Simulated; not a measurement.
C2H2AlO: results and run times by method

C2H2AlO (SMILES [AlH2][C]1=[C+]O1) has 6 atoms, and is taken here with a charge of +1 and with spin multiplicity 1. A run at the CCSD(T)/def2-TZVPP level (163 basis functions) took 25 s, on 2 threads of an Arm Neoverse V1. Every run below took under a minute.

Neighbour distances: Al–C 2.07 Å, C–O 1.30 to 1.37 Å, C–C 1.47 Å, Al–H 1.56 Å. Single points, run with an electronic-structure code. Settings: def2-TZVPP (163 functions). Hardware for each run: 2 threads of an Arm Neoverse V1.

Method     Energy (hartree)  Correlation energy (hartree)  HOMO–LUMO gap (eV)  Wall time  Notes
PBE-D4     −394.31677        –                             –                   1.9 s
r²SCAN-D4  −394.51267        –                             –                   3.8 s
B3LYP-D4   −394.65432        –                             –                   2.4 s
PBE0-D4    −394.33530        –                             4.56                2.3 s
ωB97M-V    −394.57000        –                             –                   7.5 s
CCSD(T)    −393.89693        −0.60940                      –                   25 s       8 frozen orbitals

On like hardware and at like settings, r²SCAN-D4 took about 2.0 times as long as PBE-D4, ωB97M-V about 3.9 times and CCSD(T) about 13 times.

The CCSD(T) run was launched with:
    dft run in.yaml --threads 2 --pin off --events-out ev --progress --plain --max-ram 4352MiB

Times are wall-clock times, each measured once on a host shared with other jobs, which makes it rough. The program was a development build of December 2026, and later builds may differ in speed. Unless noted, its times include a search for a lower state from other starts. The results hold for the settings shown, and need not be converged.
